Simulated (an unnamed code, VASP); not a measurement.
# Timings for Zn6F12: r²SCAN

The system is a slab of composition Zn6F12. A relaxation of the atoms at the r²SCAN level (18 atoms, 4×4×1 k mesh) took 96 s in the unnamed code, on 4 threads of an Intel Xeon Platinum 8488C (Sapphire Rapids).

Starting cell: 18 atoms, edges of 4.704, 5.650 and 20.790 Å, angles of 90°. Relaxation of the atoms, run with the unnamed code. Settings: plane waves to 500 eV with PAW (an earlier set); a 4×4×1 k mesh; no spin polarisation. r²SCAN took 96 s on 4 threads of an Intel Xeon Platinum 8488C (Sapphire Rapids). Result: gap 3.92 eV.

Another structure of this composition, at the start: 18 atoms, edges of 4.791, 4.791 and 21.968 Å, angles of 90°. Relaxation of the atoms, computed with VASP 6.6.1. Settings: plane waves to 520 eV with PAW (F, Zn); a 6×6×1 k mesh; no spin polarisation; PBE. Result: gap 3.54 eV.

The r²SCAN run was launched with `dft run input.yaml --threads 4 --pin off --max-ram 12288MiB --backend cpu --events-out ev --progress --plain --runs-dir out`.

Each time is the wall time of a single run on a shared host, where other jobs can slow it. The times of the unnamed code are those of a development build of December 2026. Gaps lie between the cell's highest filled and lowest empty level on the k mesh. Results belong to these settings; their convergence is not shown here.
